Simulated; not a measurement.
# MgCu6S6: results and run times by method

The system is a crystal of composition MgCu6S6. A run at the r²SCAN level (13 atoms, 10×10×2 k mesh) needed 5.6 min, on 1 thread of an Arm Neoverse V2. Every run below took under ten minutes.

Cell: 13 atoms, space group Cm, edges of 3.756, 3.756 and 18.023 Å, angles of 90.4°, 90.4° and 60°, 16.95 Å³ per atom. Single points with forces, stress, populations and field gradients, run with an electronic-structure code. Settings: no spin polarisation. Hardware for each run: 1 thread of an Arm Neoverse V2.
- PBE (plane waves to 420 eV with PAW; 9×9×2 mesh): 2.2 min; no gap, pressure 0.8 GPa, largest force 0.121 eV/Å
- r²SCAN (plane waves to 500 eV with PAW; 10×10×2 mesh): 5.6 min; no gap, pressure −1.4 GPa, largest force 0.101 eV/Å

No cost ratio is given, since the runs differ in settings.

The r²SCAN run was launched with `dft run input.yaml --threads 1 --pin off --max-ram 3072MiB --backend cpu --events-out ev --progress --plain --runs-dir out`.

Each time is the wall time of a single run on a shared host, where other jobs can slow it. The program was a development build of December 2026, and later builds may differ in speed. The results hold for the settings shown, and need not be converged.
